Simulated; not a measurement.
# What LDA and revPBE0 cost for AlNH2F2

AlNH2F2 (SMILES [NH2][Al]([F])[F]) has 6 atoms, and is taken here as neutral and with spin multiplicity 3, which need not be its ground state. A run at the revPBE0/def2-TZVPP level (163 basis functions) needed 2.2 s, on 4 threads of an Arm Neoverse V1. Every run below took under ten seconds.

Neighbour distances: Al–F 1.64 Å, Al–N 1.75 Å, N–H 1.01 Å. Single point with forces, run with an electronic-structure code. Settings: cc-pVTZ-DK (152 functions); restricted open-shell. LDA took 5.5 s on 4 threads of an Arm Neoverse V1. Result: energy −496.02300 hartree, dipole 4.75 D.

Another geometry was used too. Neighbour distances: Al–F 2.05 Å, Al–N 2.18 Å, N–H 1.26 Å. The geometry need not be a minimum. Single point with forces, run with an electronic-structure code. Settings: def2-TZVPP (163 functions); unrestricted. revPBE0 took 2.2 s on 4 threads of an Arm Neoverse V1. Result: energy −497.92645 hartree, dipole 8.17 D.

The revPBE0/def2-TZVPP run was launched with `dft run in.yaml --threads 4 --pin off --events-out ev --progress --plain --max-ram 10444MiB`.

Each time is the wall time of a single run on a host shared with other jobs, which makes it rough. The program was a development build of December 2026, and later builds may differ in speed. Unless noted, its times include a search for a lower state from other starts. Results belong to these settings; their convergence is not shown here.
